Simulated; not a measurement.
# The cost of calculations on Li8LaNb7O23

The system is a supercell of composition Li8LaNb7O23 with a charge of +1 per cell. A run at the HSE06 level (39 atoms, 1×1×1 shifted k mesh) needed 76 s, on 8 threads of an Intel Xeon Platinum 8488C (Sapphire Rapids), building on an earlier run. Every run below took under five minutes.

Cell: 39 atoms, edges of 5.550, 11.101 and 11.101 Å, angles of 55.7°, 11.18 Å³ per atom. Single points with forces, computed with an electronic-structure code. Settings: a 1×1×1 shifted k mesh; spin-polarised; total moment held. Each one ran with 8 threads of an Intel Xeon Platinum 8488C (Sapphire Rapids).
- PBE (plane waves to 550 eV with PAW (an earlier set)): 7.7 s; gap 0.58 eV, largest force 0.031 eV/Å, net moment 1.00 μB
- r²SCAN (plane waves to 500 eV with PAW (an earlier set)): 16 s; gap 0.96 eV, largest force 0.540 eV/Å, net moment 1.00 μB
- HSE06 (plane waves to 420 eV with PAW (an earlier set); started from an earlier run; also populations, field gradients and analysis of states): 76 s; gap 2.09 eV, largest force 1.125 eV/Å, net moment 1.00 μB

No ratio to PBE is drawn for r²SCAN or HSE06, since the runs differ in settings.

The HSE06 run was launched with `dft run input.yaml --threads 8 --pin off --max-ram 18841MiB --backend cpu --events-out ev --progress --plain --runs-dir out`.

Each time is the wall time of a single run on a shared host, where other jobs can slow it. The program was a development build of December 2026, and later builds may differ in speed. With spin, its times can include a search for a lower state. Gaps lie between the cell's highest filled and lowest empty level on the k mesh. The 1×1×1 mesh is coarse, and a denser one would cost more. The results hold for the settings shown, and need not be converged.
